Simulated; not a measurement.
# Timings for CFSi: PBE, CCSD(T) and more

CFSi has 3 atoms, and is taken here as neutral and with spin multiplicity 6, which need not be its ground state. A run at the CCSD(T)/def2-QZVPP level (184 basis functions) took 21 s, on 4 threads of an Arm Neoverse V2.

Neighbour distances: Si–C 1.90 Å, C–F 1.30 Å. Single points, computed with an electronic-structure code. Settings: unrestricted.

| Method | Basis | Energy (hartree) | Correlation energy (hartree) | Dipole (D) | Wall time | Hardware | Notes |
| --- | --- | --- | --- | --- | --- | --- | --- |
| LDA | cc-pVDZ (46 functions) | −424.94262 | – | – | 0.51 s | 1 thread, Arm Neoverse V1 |  |
| PBE | cc-pVDZ (46 functions) | −426.81818 | – | – | 0.96 s | 1 thread, Arm Neoverse V1 |  |
| r²SCAN | cc-pVDZ (46 functions) | −427.03312 | – | 0.78 | 3.1 s | 1 thread, Arm Neoverse V1 | also forces |
| HF | cc-pVDZ (46 functions) | −426.00202 | – | – | 0.33 s | 1 thread, Arm Neoverse V1 |  |
| B3LYP | cc-pVDZ (46 functions) | −427.11451 | – | – | 1.4 s | 1 thread, Arm Neoverse V1 |  |
| ωB97M-V | cc-pVDZ (46 functions) | −427.03751 | – | 0.82 | 7.0 s | 1 thread, Arm Neoverse V1 | also forces |
| ωB97X-V | cc-pVDZ (46 functions) | −426.99695 | – | – | 5.5 s | 1 thread, Arm Neoverse V1 |  |
| B2PLYP | cc-pVDZ (46 functions) | −426.86711 | – | – | 1.6 s | 1 thread, Arm Neoverse V1 | 7 frozen orbitals |
| MP2 | cc-pVDZ (46 functions) | −426.93692 | −0.29782 | – | 0.75 s | 1 thread, Arm Neoverse V1 | 7 frozen orbitals; scalar-relativistic; also forces |
| RPA@PBE | cc-pVDZ (46 functions) | −426.47351 | −0.50426 | – | 1.3 s | 1 thread, Arm Neoverse V1 | 7 frozen orbitals |
| CCSD(T) | cc-pVDZ (46 functions) | −426.33048 | −0.32846 | – | 4.3 s | 1 thread, Arm Neoverse V1 | 7 frozen orbitals; also forces |
| CCSD(T) | def2-TZVPP (104 functions) | −426.48595 | −0.42399 | – | 9.0 s | 1 × NVIDIA H100 + 2 threads, AMD EPYC 7R13 (Zen 3) | 7 frozen orbitals |
| CCSD(T) | def2-QZVPP (184 functions) | −426.53445 | −0.45813 | – | 21 s | 4 threads, Arm Neoverse V2 | 7 frozen orbitals |
| CCSDT | STO-3G (19 functions) | −421.37352 | −0.06729 | – | 1.6 s | 1 thread, Arm Neoverse V1 | no frozen orbitals; scalar-relativistic |
| CCSDT(Q) | cc-pVDZ (46 functions) | −426.33211 | −0.33008 | – | 40 s | 1 thread, Arm Neoverse V1 | 7 frozen orbitals |

No ratio to PBE/cc-pVDZ is drawn for the higher levels, because of different hardware or settings or searches for a lower state. CCSDT(Q)/cc-pVDZ lies 1.63 millihartree below CCSD(T)/cc-pVDZ.

The CCSD(T)/def2-QZVPP run was launched with `dft run in.yaml --threads 4 --pin off --events-out ev --progress --plain --max-ram 9574MiB`.

Each time is the wall time of a single run on a host shared with other jobs, which makes it rough. Other jobs may have used the GPU too. The program was a development build of December 2026, and later builds may differ in speed. Unless noted, its times include a search for a lower state from other starts. Results belong to these settings; their convergence is not shown here.
